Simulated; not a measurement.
# Timings for C10H10F4GeN2: PBE, PBE0 and more

C10H10F4GeN2 has 27 atoms, and is taken here with a charge of +1 and with spin multiplicity 2. A run at the PBE0-D4/def2-TZVP level (604 basis functions) took 4.5 s, on one NVIDIA H100 GPU and 2 threads of an AMD EPYC 7R13 (Zen 3). Every run below took under ten seconds.

Neighbour distances include: Ge–F 1.80 Å, Ge–N 2.06 Å, C–N 1.35 Å, C–C 1.40 Å. Single points, run with an electronic-structure code. Settings: def2-TZVP (604 functions); unrestricted; no search from other starts; density fitting. Each run used one NVIDIA H100 GPU and 2 threads of an AMD EPYC 7R13 (Zen 3).

| Method | Energy (hartree) | Wall time | Notes |
| --- | --- | --- | --- |
| PBE-D4 | −2971.89919 | 4.0 s | started from an earlier run |
| PBE0-D4 | −2971.95562 | 4.5 s |  |
| ωB97X-V | −2972.68164 | 8.6 s | started from an earlier run |

No ratio to PBE-D4 is drawn for PBE0-D4 or ωB97X-V, because of different settings or a start from an earlier run.

The PBE0-D4 run was launched with `dft run in.yaml --threads 2 --pin off --events-out ev --progress --plain --max-ram 22528MiB --backend cuda --devices 0, --max-vram 18GiB`.

Each time is the wall time of a single run on a host shared with other jobs, which makes it rough. Other jobs may have used the GPU too. The times of the program are those of a development build of December 2026. The results hold for the settings shown, and need not be converged.
